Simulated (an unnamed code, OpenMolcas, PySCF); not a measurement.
GeH2ClF: results and run times by method

GeH2ClF (SMILES [F][GeH2][Cl]) has 5 atoms, and is taken here as neutral and with spin multiplicity 1. A run at the CCSD(T)/aug-cc-pVDZ level (104 basis functions) took 44 s in the unnamed code, on 1 thread of an Arm Neoverse V1.

Neighbour distances: Ge–Cl 2.13 Å, Ge–F 1.73 Å, Ge–H 1.53 Å. Single points, run with the unnamed code. Settings: aug-cc-pVDZ (104 functions). Each run used 1 thread of an Arm Neoverse V1.

Method     Energy (hartree)  Correlation energy (hartree)  HOMO–LUMO gap (eV)  Wall time  Notes
BLYP       −2638.34392       –                             6.19                13 s
revPBE     −2638.02525       –                             6.35                11 s
r²SCAN     −2638.22487       –                             7.10                23 s
HF         −2635.53708       –                             13.62               6.0 s
B3LYP      −2638.36868       –                             8.00                14 s
CAM-B3LYP  −2638.41888       –                             10.65               15 s
PBE0       −2637.79930       –                             8.57                14 s
B2PLYP     −2637.69156       –                             –                   20 s       15 frozen orbitals
MP2        −2636.01402       −0.47694                      –                   7.2 s      15 frozen orbitals
CCSD(T)    −2636.05439       −0.51731                      –                   44 s       15 frozen orbitals

At the same numerical settings on the same kind of machine, r²SCAN took about 1.8 times as long as BLYP, PBE0 about 1.1 times and B2PLYP about 1.5 times. No ratio to BLYP is drawn for MP2 or CCSD(T), since the runs differ in settings. MP2 gives 92 % of the correlation energy of CCSD(T).

The geometry is the same as above. Single points, computed with OpenMolcas 26.06. Settings: aug-cc-pVDZ (104 functions). Each run used 1 thread of an Intel Xeon 6975P-C (Granite Rapids).

Method   Energy (hartree)  Correlation energy (hartree)  HOMO–LUMO gap (eV)  Dipole (D)  Notes
PBE      −2637.70350       –                             6.32                2.20        also forces
r²SCAN   −2638.22474       –                             7.10                2.28        also forces
HF       −2635.53708       –                             13.62               2.57        also forces
B3LYP    −2638.36867       –                             8.00                2.33        also forces
B2PLYP   −2637.69156       –                             –                   –           15 frozen orbitals
MP2      −2636.01402       −0.47694                      –                   –           15 frozen orbitals
CCSD(T)  −2636.05439       −0.51731                      –                   –           15 frozen orbitals; Cholesky decomposition

The geometry is the same as above. Single points, computed with PySCF 2.14.0. Hardware for each run: 1 thread of an Arm Neoverse V2.

Method  Basis                      Energy (hartree)  HOMO–LUMO gap (eV)  Dipole (D)  Notes
PBE     def2-SVPD (104 functions)  −2637.24694       6.42                2.25        also forces
HF      def2-SVP (74 functions)    −2635.05476       15.95               2.63        also forces
PBE0    def2-SVP (74 functions)    −2637.32179       9.14                2.27        also forces
B2PLYP  def2-TZVP (128 functions)  −2637.82967       –                   –           15 frozen orbitals

The CCSD(T)/aug-cc-pVDZ (unnamed code) run was launched with:
    dft run in.yaml --threads 1 --pin off --max-ram 3480MiB --events-out events.jsonl --progress --plain --runs-dir runs

Each time is the wall time of a single run on a host shared with other jobs, which makes it rough. The unnamed code was a development build of December 2026, and later builds may differ in speed. Unless noted, its times include a search for a lower state from other starts. Results belong to these settings; their convergence is not shown here.
